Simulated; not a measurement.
# VP2O7: results and run times by method

The system is a crystal of composition VP2O7. A run at the r²SCAN+U level (20 atoms, 6×6×6 k mesh) took 42 s, on 6 threads of an Intel Xeon Platinum 8488C (Sapphire Rapids). Every run below took under a minute.

Cell: 20 atoms, space group I-42d, edges of 8.057 Å, angles of 94°, 94° and 149.4°, 12.86 Å³ per atom. Single points with forces and stress, run with an electronic-structure code.

| Method | Basis | k mesh | Gap (eV) | Pressure (GPa) | Largest force (eV/Å) | Net moment (μB) | Wall time | Hardware | Notes |
| --- | --- | --- | --- | --- | --- | --- | --- | --- | --- |
| PBE | PAW, 420 eV | 4×4×4 | none | −0.6 | 3.865 | 2.00 | 40 s | 4 threads, Arm Neoverse V2 | spin-polarised; also populations |
| r²SCAN+U | PAW (an earlier set), 500 eV | 6×6×6 | none | −7.0 | 3.978 | – | 42 s | 6 threads, Intel Xeon Platinum 8488C (Sapphire Rapids) | U = 1 eV on V; no spin polarisation |

No ratio is drawn from the two times, since the runs differ in hardware and settings. The forces show that the atoms are well away from equilibrium.

The r²SCAN+U run was launched with `dft run input.yaml --threads 6 --pin off --max-ram 14336MiB --backend cpu --events-out ev --progress --plain --runs-dir out`.

Times are wall-clock times, each measured once on a host shared with other jobs, which makes it rough. The program was a development build of December 2026, and later builds may differ in speed. With spin, its times can include a search for a lower state. Results belong to these settings; their convergence is not shown here.
